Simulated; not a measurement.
# C4H12N2O2W at 3 levels of theory: results, times and hardware

C4H12N2O2W has 21 atoms, and is taken here with a charge of +1 and with spin multiplicity 2. A run at the PBE0-D4/def2-TZVP level (360 basis functions) needed 32 s, on 4 threads of an Arm Neoverse V2.

Neighbour distances include: W–O 1.90 Å, W–N 1.77 Å, C–O 1.40 Å, C–N 1.42 Å. Single points, run with an electronic-structure code. Settings: def2-TZVP (360 functions); unrestricted; no search from other starts; core potential. Each one ran with 4 threads of an Arm Neoverse V2.

| Method | Energy (hartree) | Wall time | Notes |
| --- | --- | --- | --- |
| PBE-D4 | −486.26281 | 13 s | started from an earlier run |
| BHLYP-D4 | −486.30195 | 41 s | started from an earlier run |
| PBE0-D4 | −486.19979 | 32 s |  |

No ratio to PBE-D4 is drawn for BHLYP-D4 or PBE0-D4, because of different settings or a start from an earlier run.

The PBE0-D4 run was launched with `dft run in.yaml --threads 4 --pin off --events-out ev --progress --plain --max-ram 8704MiB`.

Each time is the wall time of a single run on a host shared with other jobs, which makes it rough. The times of the program are those of a development build of December 2026. Results belong to these settings; their convergence is not shown here.
